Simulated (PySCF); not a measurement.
C8H12 at 2 levels of theory: results, times and hardware

C8H12 (SMILES C=CCC1CC2CC12) has 20 atoms, and is taken here as neutral and with spin multiplicity 1. An NMR calculation at the PBE0/pcSseg-1 level (196 basis functions) finished in 31 s in PySCF, on 1 thread of an Arm Neoverse V1. Every run below took under a minute.

Neighbour distances: C–C 1.32 to 1.55 Å, C–H 1.08 to 1.09 Å. NMR calculations, run with PySCF 2.14.0 (with in-house routines). Settings: pcSseg-1 (196 functions); density fitting. Each one ran with 1 thread of an Arm Neoverse V1.

Method  Mean C shielding (ppm)  Mean H shielding (ppm)  HOMO–LUMO gap (eV)  Wall time  Notes
PW91    125.3                   29.17                   5.65                46 s
PBE0    132.0                   29.25                   7.88                31 s       also field gradients

No ratio is drawn from the two times, since the runs differ in settings.

Each time is the wall time of a single run on a host shared with other jobs, which makes it rough. The results hold for the settings shown, and need not be converged.
